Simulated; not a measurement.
# C2Nb2: results and run times by method

C2Nb2 has 4 atoms, and is taken here with a charge of −1 and with spin multiplicity 2. A run at the PBE0-D4/def2-TZVPD level (154 basis functions) needed 8.5 s, on 4 threads of an Arm Neoverse V1, building on an earlier run. Every run below took under a minute.

Neighbour distances: Nb–Nb 2.52 Å, Nb–C 1.91 Å. Single points, run with an electronic-structure code. Settings: def2-TZVPD (154 functions); unrestricted; no search from other starts; core potential; started from an earlier run. Each run used 4 threads of an Arm Neoverse V1.

| Method | Energy (hartree) | Wall time |
| --- | --- | --- |
| PBE-D4 | −190.04625 | 3.0 s |
| r²SCAN-D4 | −190.08219 | 18 s |
| PBE0-D4 | −189.93955 | 8.5 s |

No ratio to PBE-D4 is drawn for r²SCAN-D4 or PBE0-D4, because of a start from an earlier run. The highest filled level lies above zero in at least one run, where the extra charge is then held only by the finite basis.

The PBE0-D4 run was launched with `dft run in.yaml --threads 4 --pin off --events-out ev --progress --plain --max-ram 3916MiB`.

Times are wall-clock times, each measured once on a host shared with other jobs, which makes it rough. The program was a development build of December 2026, and later builds may differ in speed. Results belong to these settings; their convergence is not shown here.
